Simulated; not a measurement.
# Cs2MgFeC6N6 at 2 levels of theory: results, times and hardware

The system is a crystal of composition Cs2MgFeC6N6. A run at the r²SCAN level (16 atoms, 6×6×6 k mesh) took 3.4 min, on 1 thread of an Arm Neoverse V2. Every run below took under five minutes.

Cell: 16 atoms, space group Fm-3m, edges of 7.407 Å, angles of 60°, 17.96 Å³ per atom. Single points with forces, stress, populations, fields on a grid and field gradients, run with an electronic-structure code. Settings: a 6×6×6 k mesh; spin-polarised. Hardware for each run: 1 thread of an Arm Neoverse V2.
- PBE (plane waves to 420 eV with PAW): 71 s; gap 4.15 eV, pressure −0.4 GPa, largest force 0.366 eV/Å
- r²SCAN (plane waves to 500 eV with PAW): 3.4 min; gap 4.58 eV, pressure −2.6 GPa, largest force 1.262 eV/Å

No ratio is drawn from the two times, since the runs differ in settings.

The r²SCAN run was launched with `dft run input.yaml --threads 1 --pin off --max-ram 2560MiB --backend cpu --events-out ev --progress --plain --runs-dir out`.

Each time is the wall time of a single run on a host shared with other jobs, which makes it rough. The times of the program are those of a development build of December 2026. With spin, its times can include a search for a lower state. Gaps are read on the k mesh, which can miss the band edges. Some runs may not have reached the lowest state. Results belong to these settings; their convergence is not shown here.
